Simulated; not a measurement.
Timings for RuFe: PBE and r²SCAN

The system is a crystal of composition RuFe. A relaxation of cell and atoms at the r²SCAN level (2 atoms, 6×6×4 k mesh) needed 60 s, on 1 thread of a virtual AMD Turin (Zen 5). Every run below took under ten minutes.

Starting cell: 2 atoms, space group P-6m2, edges of 2.643, 2.643 and 4.070 Å, angles of 90°, 90° and 120°, 12.31 Å³ per atom. Relaxations of cell and atoms, computed with an electronic-structure code. Further output: populations. Settings: spin-polarised.

Method  Basis        k mesh    Relaxed volume (Å³/atom)  Gap (eV)  Net moment (μB)  Wall time  Hardware
PBE     PAW, 420 eV  24×24×14  12.18                     none      0.00             5.0 min    1 thread, Arm Neoverse V2
r²SCAN  PAW, 500 eV  6×6×4     13.00                     none      2.53             60 s       1 thread, virtual AMD Turin (Zen 5)

No ratio is drawn from the two times, since the runs differ in hardware and settings.

The r²SCAN run was launched with:
    dft run input.yaml --threads 1 --pin off --max-ram 3072MiB --backend cpu --events-out ev --progress --plain --runs-dir out

Times are wall-clock times, each measured once on a host shared with other jobs, which makes it rough. The program was a development build of December 2026, and later builds may differ in speed. With spin, its times can include a search for a lower state. The 6×6×4 mesh is coarse, and a denser one would cost more. Some runs may not have reached the lowest state. The results hold for the settings shown, and need not be converged.
